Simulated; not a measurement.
# How long does CCSD(T) take for C2H9NSi3?

C2H9NSi3 (SMILES C[SiH2][SiH]([SiH3])C#N) has 15 atoms, and is taken here as neutral and with spin multiplicity 1. A run at the CCSD(T)/def2-SVP level (141 basis functions) took 34 s, on 2 threads of an Arm Neoverse V2. Every run below took under a minute.

Neighbour distances include: Si–Si 2.36 to 2.37 Å, Si–C 1.87 to 1.89 Å, C–N 1.16 Å, Si–H 1.49 Å. Single points, computed with an electronic-structure code. Each one ran with 2 threads of an Arm Neoverse V2.

| Method | Basis | Energy (hartree) | Correlation energy (hartree) | Wall time | Notes |
| --- | --- | --- | --- | --- | --- |
| MP2 | def2-TZVPP (345 functions) | −1003.20222 | −0.88642 | 19 s | 18 frozen orbitals |
| CCSD(T) | def2-SVP (141 functions) | −1002.68061 | −0.82649 | 34 s | 18 frozen orbitals |

No cost ratio is given, since the runs differ in settings.

Another geometry was used too. Neighbour distances include: Si–Si 2.33 Å, Si–C 1.87 to 1.90 Å, C–N 1.15 Å, Si–H 1.46 to 1.48 Å. Single point, run with an electronic-structure code. Settings: def2-SVP (141 functions); no search from other starts. r²SCAN-D4 took 4.2 s on 2 threads of an Arm Neoverse V2. Result: energy −1004.31201 hartree, HOMO–LUMO gap 6.13 eV.

The CCSD(T)/def2-SVP run was launched with `dft run input.yaml --threads 2 --pin off --max-ram 5220MiB --events-out events.jsonl --progress --plain --runs-dir runs`.

Each time is the wall time of a single run on a host shared with other jobs, which makes it rough. The program was a development build of December 2026, and later builds may differ in speed. Unless noted, its times include a search for a lower state from other starts. The results hold for the settings shown, and need not be converged.
